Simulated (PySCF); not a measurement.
# How long does PBE0 take for C7H12O?

C7H12O (SMILES O=CC1CCCCC1) has 20 atoms, and is taken here as neutral and with spin multiplicity 1. An NMR calculation at the PBE0/pcSseg-1 level (196 basis functions) took 86 s in PySCF, on 1 thread of an Intel Xeon at 2.5 GHz. Every run below took under five minutes.

Neighbour distances: C–O 1.20 Å, C–C 1.51 to 1.53 Å, C–H 1.10 to 1.12 Å. NMR calculations, computed with PySCF 2.14.0 (with in-house routines). Settings: pcSseg-1 (196 functions); density fitting; continuum solvent, chloroform. Each one ran with 1 thread of an Intel Xeon at 2.5 GHz.

| Method | Mean C shielding (ppm) | Mean H shielding (ppm) | HOMO–LUMO gap (eV) | Wall time |
| --- | --- | --- | --- | --- |
| PBE0 | 128.1 | 29.03 | 6.73 | 86 s |
| WP04 | 114.6 | 29.40 | 5.62 | 88 s |
| ωB97X-D | 128.6 | 29.20 | 10.54 | 98 s |

Each time is the wall time of a single run on a host shared with other jobs, which makes it rough. The results hold for the settings shown, and need not be converged.
